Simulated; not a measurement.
# The cost of calculations on WCl2F4

WCl2F4 (SMILES [F][W]([F])([F])([F])([Cl])[Cl]) has 7 atoms, and is taken here as neutral and with spin multiplicity 3, which need not be its ground state. A run at the CCSD(T)/def2-SVP level (124 basis functions) needed 77 s, on 2 threads of an AMD EPYC 9B45 (Zen 5). Every run below took under five minutes.

Neighbour distances: W–Cl 2.24 to 2.82 Å, W–F 1.84 to 1.89 Å. Single points, computed with an electronic-structure code. Settings: unrestricted; core potential. Hardware for each run: 2 threads of an AMD EPYC 9B45 (Zen 5).

| Method | Basis | Energy (hartree) | Correlation energy (hartree) | Wall time | Notes |
| --- | --- | --- | --- | --- | --- |
| MP2 | def2-TZVPP (264 functions) | −1385.34603 | −1.80575 | 55 s | 14 frozen orbitals |
| CCSD(T) | def2-SVP (124 functions) | −1384.04223 | −1.35987 | 77 s | 14 frozen orbitals |

No cost ratio is given, since the runs differ in settings.

Another geometry was used too. Neighbour distances: W–Cl 2.27 Å, W–F 1.84 to 1.85 Å. Single point, computed with an electronic-structure code. Settings: def2-SVPD (181 functions); unrestricted; core potential. PBE0 took 9.9 s on 2 threads of an AMD EPYC 9B45 (Zen 5). Result: energy −1385.75314 hartree.

The CCSD(T)/def2-SVP run was launched with `dft run input.yaml --threads 2 --pin off --max-ram 5220MiB --events-out events.jsonl --progress --plain --runs-dir runs`.

Times are wall-clock times, each measured once on a shared host, where other jobs can slow it. The program was a development build of December 2026, and later builds may differ in speed. Unless noted, its times include a search for a lower state from other starts. Results belong to these settings; their convergence is not shown here.
